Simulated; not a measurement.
# What PBE and PBE0 cost for Mo5

Mo5 has 5 atoms, and is taken here with a charge of +1 and with spin multiplicity 2. A run at the PBE0-D4/def2-TZVP level (200 basis functions) took 47 s, on 4 threads of an Arm Neoverse V1. Every run below took under five minutes.

Neighbour distances: Mo–Mo 2.24 to 3.60 Å. Single points, run with an electronic-structure code. Settings: def2-TZVP (200 functions); unrestricted; no search from other starts; core potential. Each run used 4 threads of an Arm Neoverse V1.
- PBE-D4 (started from an earlier run): 12 s; energy −340.98426 hartree
- r²SCAN-D4 (started from an earlier run): 76 s; energy −340.93954 hartree
- PBE0-D4: 47 s; energy −340.66546 hartree

No ratio to PBE-D4 is drawn for r²SCAN-D4 or PBE0-D4, because of different settings or a start from an earlier run. ⟨S²⟩ of the unrestricted determinant reaches 1.51, against 0.75 for a pure spin state.

The PBE0-D4 run was launched with `dft run in.yaml --threads 4 --pin off --events-out ev --progress --plain --max-ram 4787MiB`.

Each time is the wall time of a single run on a host shared with other jobs, which makes it rough. The times of the program are those of a development build of December 2026. Results belong to these settings; their convergence is not shown here.
